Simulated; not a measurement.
# CHNaOSn: results and run times by method

CHNaOSn has 5 atoms, and is taken here as neutral and with spin multiplicity 3, which need not be its ground state. A run at the r²SCAN-D4/def2-SVP level (74 basis functions) finished in 8.7 s, on 1 thread of an Intel Xeon at 2.5 GHz (Skylake/Cascade Lake). Every run below took under ten seconds.

Neighbour distances include: Na–Sn 3.10 Å, Sn–O 2.27 Å, Sn–C 2.14 Å, Na–O 2.09 Å. Single points, computed with an electronic-structure code. Settings: unrestricted. Each one ran with 1 thread of an Intel Xeon at 2.5 GHz (Skylake/Cascade Lake).

| Method | Basis | Energy (hartree) | Wall time | Notes |
| --- | --- | --- | --- | --- |
| r²SCAN-D4 | def2-SVP (74 functions) | −490.30785 | 8.7 s | no search from other starts; core potential |
| HF | STO-3G (47 functions) | −6234.87852 | 8.4 s |  |

No cost ratio is given, since the runs differ in settings. ⟨S²⟩ of the unrestricted determinant reaches 2.19, against 2.00 for a pure spin state.

The r²SCAN-D4/def2-SVP run was launched with `dft run input.yaml --threads 1 --pin off --max-ram 2610MiB --events-out events.jsonl --progress --plain --runs-dir runs`.

Times are wall-clock times, each measured once on a shared host, where other jobs can slow it. The program was a development build of December 2026, and later builds may differ in speed. Unless noted, its times include a search for a lower state from other starts. The results hold for the settings shown, and need not be converged.
